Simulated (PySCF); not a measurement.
C7H9FOS at 2 levels of theory: results, times and hardware

C7H9FOS (SMILES C#CC1(F)CCCS(=O)C1) has 19 atoms, and is taken here as neutral and with spin multiplicity 1. An NMR calculation at the PBE0/6-31G* level (162 basis functions) needed 29 s in PySCF, on 1 thread of an Arm Neoverse V1.

Neighbour distances include: S–O 1.46 Å, C–S 1.86 Å, C–F 1.41 Å, C–C 1.20 to 1.53 Å. NMR calculations, computed with PySCF 2.14.0 (with in-house routines). Settings: 6-31G* (162 functions); density fitting. Each one ran with 1 thread of an Arm Neoverse V1.

Method  Mean C shielding (ppm)  Mean H shielding (ppm)  HOMO–LUMO gap (eV)  Wall time
OPBE    140.0                   29.97                   4.67                49 s
PBE0    139.5                   29.99                   7.03                29 s

With matching settings and hardware, PBE0 took about 0.59 times as long as OPBE. A ratio under one can come from fewer iterations or a quieter host.

Each time is the wall time of a single run on a shared host, where other jobs can slow it. Results belong to these settings; their convergence is not shown here.
